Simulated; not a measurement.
# FeGa15N16: results and run times by method

The system is a supercell of composition FeGa15N16. A run at the r²SCAN level (32 atoms, 4×4×2 k mesh) took 6.0 min, on 4 threads of an Intel Xeon Platinum 8259CL (Cascade Lake). Every run below took under ten minutes.

Starting cell: 32 atoms, edges of 6.360, 6.360 and 10.332 Å, angles of 90°, 90° and 120°, 11.31 Å³ per atom. Relaxation of the atoms, run with an electronic-structure code. Further output: populations and field gradients. Settings: plane waves to 420 eV with PAW; a 4×4×2 k mesh; spin-polarised. PBE took 4.6 min on 4 threads of an Arm Neoverse V2. Result: gap 0.70 eV, net moment 5.00 μB.

Cell: 32 atoms, edges of 6.360, 6.360 and 10.332 Å, angles of 90°, 90° and 120°, 11.31 Å³ per atom. Its atoms' positions may differ from those above. Single point with forces, stress, populations and field gradients, computed with an electronic-structure code. Settings: plane waves to 500 eV with PAW; a 4×4×2 k mesh; spin-polarised. r²SCAN took 6.0 min on 4 threads of an Intel Xeon Platinum 8259CL (Cascade Lake). Result: gap 1.57 eV, pressure 1.6 GPa, largest force 0.186 eV/Å, net moment 5.00 μB.

The r²SCAN run was launched with `dft run input.yaml --threads 4 --pin off --max-ram 10240MiB --backend cpu --events-out ev --progress --plain --runs-dir out`.

Times are wall-clock times, each measured once on a host shared with other jobs, which makes it rough. The times of the program are those of a development build of December 2026. With spin, its times can include a search for a lower state. Gaps lie between the cell's highest filled and lowest empty level on the k mesh. The results hold for the settings shown, and need not be converged.
